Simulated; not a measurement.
# BeGaN at 2 levels of theory: results, times and hardware

The system is a crystal of composition BeGaN. A run at the r²SCAN level (6 atoms, 10×6×8 k mesh) finished in 84 s, on 1 thread of an Arm Neoverse N1. Every run below took under five minutes.

Cell: 6 atoms, space group Pmn2_1, edges of 2.913, 6.411 and 4.001 Å, angles of 90°, 12.45 Å³ per atom. Single points with forces and stress, run with an electronic-structure code. Settings: a 10×6×8 k mesh; no spin polarisation. Hardware for each run: 1 thread of an Arm Neoverse N1.

| Method | Basis | Gap (eV) | Pressure (GPa) | Largest force (eV/Å) | Wall time | Notes |
| --- | --- | --- | --- | --- | --- | --- |
| PBE | PAW, 420 eV | none | 0.0 | 0.002 | 4.6 min | also bands on a path, DOS, Bader charges, populations and fields on a grid |
| r²SCAN | PAW, 500 eV | none | −3.1 | 0.251 | 84 s |  |

No ratio is drawn from the two times, since the runs differ in settings.

The r²SCAN run was launched with `dft run input.yaml --threads 1 --pin off --max-ram 2560MiB --backend cpu --events-out ev --progress --plain --runs-dir out`.

Each time is the wall time of a single run on a host shared with other jobs, which makes it rough. The times of the program are those of a development build of December 2026. The results hold for the settings shown, and need not be converged.
